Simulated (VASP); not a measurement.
# Be3C at 2 levels of theory: results, times and hardware

The system is a crystal of composition Be3C. A relaxation of cell and atoms at the r²SCAN level (4 atoms, 12×12×12 k mesh) finished in 24 min in VASP, with 1 MPI rank on an AMD EPYC 7R43 (Zen 3).

Starting cell: 4 atoms, space group I4/mmm, edges of 4.061 Å, angles of 134.9°, 134.9° and 65.7°, 8.27 Å³ per atom. Relaxations of cell and atoms, computed with VASP 6.6.1. Settings: plane waves to 600 eV with PAW (Be, C); a 12×12×12 k mesh; no spin polarisation.
- PBE: 2.8 min with 1 MPI rank on an AMD EPYC 7R13 (Zen 3); relaxed volume 6.97 Å³/atom, no gap
- r²SCAN: 24 min with 1 MPI rank on an AMD EPYC 7R43 (Zen 3); relaxed volume 6.96 Å³/atom, no gap

No ratio is drawn from the two times, since the runs differ in hardware and settings. A busy host probably lengthened the run of r²SCAN.

The r²SCAN run was launched with `mpirun -np 1 vasp_std > vasp.out`.

Times are wall-clock times, each measured once on a host shared with other jobs, which makes it rough. The results hold for the settings shown, and need not be converged.
